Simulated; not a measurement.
# The cost of calculations on CBrClF

CBrClF (SMILES F[C](Cl)Br) has 4 atoms, and is taken here as neutral and with spin multiplicity 2. A geometry optimisation at the MP2/def2-TZVP level (147 basis functions) needed 5.5 min, on 1 thread of an Arm Neoverse N1. Every run below took under ten minutes.

Neighbour distances at the start: C–Br 1.91 Å, C–Cl 1.74 Å, C–F 1.33 Å. Geometry optimisations, run with an electronic-structure code. Settings: def2-TZVP (147 functions); unrestricted.
- PBE0-D4: 91 s on 1 thread of an Arm Neoverse V2; energy −3171.72469 hartree, dipole 0.42 D
- MP2: 5.5 min on 1 thread of an Arm Neoverse N1; energy −3170.07062 hartree, correlation energy −0.84257 hartree

No cost ratio is given, since the runs differ in hardware and settings.

The MP2 run was launched with `dft run input.yaml --threads 1 --pin off --max-ram 2560MiB --backend cpu --events-out ev --progress --plain --runs-dir out`.

Each time is the wall time of a single run on a host shared with other jobs, which makes it rough. The times of the program are those of a development build of December 2026. Unless noted, its times include a search for a lower state from other starts. The results hold for the settings shown, and need not be converged.
